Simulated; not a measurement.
# BPNH: results and run times by method

BPNH has 4 atoms, and is taken here as neutral and with spin multiplicity 1. A geometry optimisation at the PBE0/def2-TZVP level (105 basis functions) needed 13 s, on 1 thread of an Arm Neoverse V1. Every run below took under a minute.

Neighbour distances: B–P 1.81 Å, B–N 1.25 Å, N–H 0.99 Å. Single points, run with an electronic-structure code. Hardware for each run: 1 thread of an Intel Xeon at 2.5 GHz (Skylake/Cascade Lake).
- r²SCAN-D4 (def2-SVP, 51 functions; no search from other starts): 14 s; energy −421.22002 hartree
- HF (STO-3G, 20 functions): 2.0 s; energy −415.50188 hartree

No ratio is drawn from the two times, since the runs differ in settings. A busy host probably lengthened the run of HF/STO-3G.

Neighbour distances at the start: B–P 1.81 Å, B–N 1.25 Å, N–H 0.99 Å. Geometry optimisation, computed with an electronic-structure code. Settings: def2-TZVP (105 functions). PBE0 took 13 s on 1 thread of an Arm Neoverse V1. Result: energy −421.27111 hartree, dipole 0.87 D.

The PBE0/def2-TZVP run was launched with `dft run in.yaml --threads 1 --pin off --events-out ev --progress --plain --max-ram 2176MiB`.

Each time is the wall time of a single run on a shared host, where other jobs can slow it. The times of the program are those of a development build of December 2026. Unless noted, its times include a search for a lower state from other starts. Results belong to these settings; their convergence is not shown here.
